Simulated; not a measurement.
# The cost of calculations on CH7BSiZn

CH7BSiZn (SMILES B[CH2][Zn][SiH3]) has 11 atoms, and is taken here as neutral and with spin multiplicity 1. A run at the r²SCAN-D4/def2-SVP level (112 basis functions) needed 4.8 s, on 2 threads of an AMD EPYC (Zen 3).

Neighbour distances include: Zn–Si 2.42 Å, Zn–C 2.10 Å, B–C 1.51 Å, Si–H 1.47 Å. Single points, computed with an electronic-structure code. Each run used 2 threads of an AMD EPYC (Zen 3).
- r²SCAN-D4 (def2-SVP, 112 functions; no search from other starts): 4.8 s; energy −2135.54157 hartree
- HF (STO-3G, 44 functions): 4.5 s; energy −2108.63153 hartree

No cost ratio is given, since the runs differ in settings.

The r²SCAN-D4/def2-SVP run was launched with `dft run input.yaml --threads 2 --pin off --max-ram 4350MiB --events-out events.jsonl --progress --plain --runs-dir runs`.

Times are wall-clock times, each measured once on a host shared with other jobs, which makes it rough. The times of the program are those of a development build of December 2026. Unless noted, its times include a search for a lower state from other starts. Results belong to these settings; their convergence is not shown here.
